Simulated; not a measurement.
# The cost of calculations on Y2C

The system is a crystal of composition Y2C. A relaxation of cell and atoms at the r²SCAN level (6 atoms, 12×12×12 k mesh) finished in 8.1 min, on 1 thread of an AMD EPYC 9R45 (Zen 5). Every run below took under ten minutes.

Starting cell: 6 atoms, space group I4_1/amd, edges of 8.101 Å, angles of 149.1°, 149.1° and 44.3°, 23.31 Å³ per atom. Relaxations of cell and atoms, computed with an electronic-structure code. Settings: a 12×12×12 k mesh; no spin polarisation.
- PBE (plane waves to 420 eV with PAW): 7.7 min on 1 thread of an Intel Xeon 6975P-C (Granite Rapids); relaxed volume 20.72 Å³/atom, no gap
- r²SCAN (plane waves to 500 eV with PAW): 8.1 min on 1 thread of an AMD EPYC 9R45 (Zen 5); relaxed volume 20.66 Å³/atom, no gap

No cost ratio is given, since the runs differ in hardware and settings.

The r²SCAN run was launched with `dft run input.yaml --threads 1 --pin off --max-ram 3072MiB --backend cpu --events-out ev --progress --plain --runs-dir out`.

Each time is the wall time of a single run on a shared host, where other jobs can slow it. The times of the program are those of a development build of December 2026. Results belong to these settings; their convergence is not shown here.
